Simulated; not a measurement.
# What PBE and PBE0 cost for Hg3Te3

Hg3Te3 has 6 atoms, and is taken here with a charge of +1 and with spin multiplicity 2. A run at the PBE0-D4/def2-TZVP level (279 basis functions) finished in 56 s, on 4 threads of an AMD EPYC 7R43 (Zen 3). Every run below took under a minute.

Neighbour distances: Hg–Te 2.73 Å. Single points, run with an electronic-structure code. Settings: def2-TZVP (279 functions); unrestricted; no search from other starts; core potential. Hardware for each run: 4 threads of an AMD EPYC 7R43 (Zen 3).
- PBE-D4 (started from an earlier run): 14 s; energy −1264.59918 hartree
- PBE0-D4: 56 s; energy −1264.51740 hartree

No cost ratio is given, since the runs differ in settings.

The PBE0-D4 run was launched with `dft run in.yaml --threads 4 --pin off --events-out ev --progress --plain --max-ram 4787MiB`.

Each time is the wall time of a single run on a host shared with other jobs, which makes it rough. The times of the program are those of a development build of December 2026. The results hold for the settings shown, and need not be converged.
